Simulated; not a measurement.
# CH3OSi at 6 levels of theory: results, times and hardware

CH3OSi has 6 atoms, and is taken here with a charge of −1 and with spin multiplicity 1. A run at the CCSD(T)/def2-TZVPPD level (176 basis functions) needed 24 s, on 2 threads of an Arm Neoverse V2. Every run below took under a minute.

Neighbour distances: Si–O 1.66 Å, C–O 1.35 Å, Si–H 1.57 Å, C–H 1.09 Å. Single points, computed with an electronic-structure code. Settings: def2-TZVPPD (176 functions). Hardware for each run: 2 threads of an Arm Neoverse V2.
- PBE-D4: 1.7 s; energy −404.35310 hartree
- r²SCAN-D4: 3.3 s; energy −404.53346 hartree
- B3LYP-D4: 1.8 s; energy −404.65672 hartree
- PBE0-D4: 1.6 s; energy −404.36696 hartree, HOMO–LUMO gap 2.36 eV
- ωB97M-V: 6.5 s; energy −404.54692 hartree
- CCSD(T) (7 frozen orbitals): 24 s; energy −403.95760 hartree, correlation energy −0.61015 hartree

On like hardware and at like settings, r²SCAN-D4 took about 1.9 times as long as PBE-D4, ωB97M-V about 3.8 times and CCSD(T) about 14 times. The highest filled level lies above zero in at least one run, where the extra charge is then held only by the finite basis. The T1 diagnostic reaches 0.049, so coupled cluster is less dependable here than usual.

The CCSD(T) run was launched with `dft run in.yaml --threads 2 --pin off --events-out ev --progress --plain --max-ram 4352MiB`.

Times are wall-clock times, each measured once on a host shared with other jobs, which makes it rough. The times of the program are those of a development build of December 2026. Unless noted, its times include a search for a lower state from other starts. Results belong to these settings; their convergence is not shown here.
